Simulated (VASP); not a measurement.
Ca2ZnAs2 at 2 levels of theory: results, times and hardware

The system is a periodic cell of composition Ca2ZnAs2. A run at the r²SCAN level (10 atoms, 5×3×3 shifted k mesh) needed 15 min in VASP, with 1 MPI rank on an Intel Xeon.

Cell: 10 atoms, space group P1, edges of 4.137, 8.566 and 7.138 Å, angles of 92°, 89° and 72.2°, 24.06 Å³ per atom. Single points with forces and stress, computed with VASP 6.6.1. Settings: a 5×3×3 shifted k mesh; no spin polarisation.

Method  Basis                        Gap (eV)  Pressure (GPa)  Largest force (eV/Å)  Wall time  Hardware
PBEsol  PAW (As, Ca_sv, Zn), 500 eV  1.46      −1.4            1.544                 7.0 min    1 MPI rank, AMD EPYC (Zen 3)
r²SCAN  PAW (As, Ca_sv, Zn), 550 eV  1.54      0.1             1.695                 15 min     1 MPI rank, Intel Xeon

No cost ratio is given, since the runs differ in hardware and settings. The forces show that the atoms are well away from equilibrium. The time of r²SCAN includes a first step with PBE, which took 5.0 min.

Each step of the r²SCAN run was launched with:
    mpirun -np 1 vasp_std > vasp.out

Times are wall-clock times, each measured once on a shared host, where other jobs can slow it. Gaps are read on the k mesh, which can miss the band edges. The results hold for the settings shown, and need not be converged.
